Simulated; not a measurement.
# What PBE and r²SCAN cost for MnGa3

The system is a crystal of composition MnGa3. A run at the r²SCAN level (4 atoms, 12×12×12 k mesh) needed 17 s, on 1 thread of an Intel Xeon Platinum 8488C (Sapphire Rapids). Every run below took under a minute.

Cell: 4 atoms, space group Fm-3m, edges of 4.592 Å, angles of 60°, 17.11 Å³ per atom. Single points with forces and stress, computed with an electronic-structure code. Settings: a 12×12×12 k mesh; no spin polarisation.

| Method | Basis | Gap (eV) | Pressure (GPa) | Wall time | Hardware |
| --- | --- | --- | --- | --- | --- |
| PBE | PAW, 420 eV | none | −8.8 | 4.5 s | 1 thread, Intel Xeon 6975P-C (Granite Rapids) |
| r²SCAN | PAW, 500 eV | none | −12.9 | 17 s | 1 thread, Intel Xeon Platinum 8488C (Sapphire Rapids) |

No ratio is drawn from the two times, since the runs differ in hardware and settings.

The r²SCAN run was launched with `dft run input.yaml --threads 1 --pin off --max-ram 2560MiB --backend cpu --events-out ev --progress --plain --runs-dir out`.

Each time is the wall time of a single run on a host shared with other jobs, which makes it rough. The program was a development build of December 2026, and later builds may differ in speed. The results hold for the settings shown, and need not be converged.
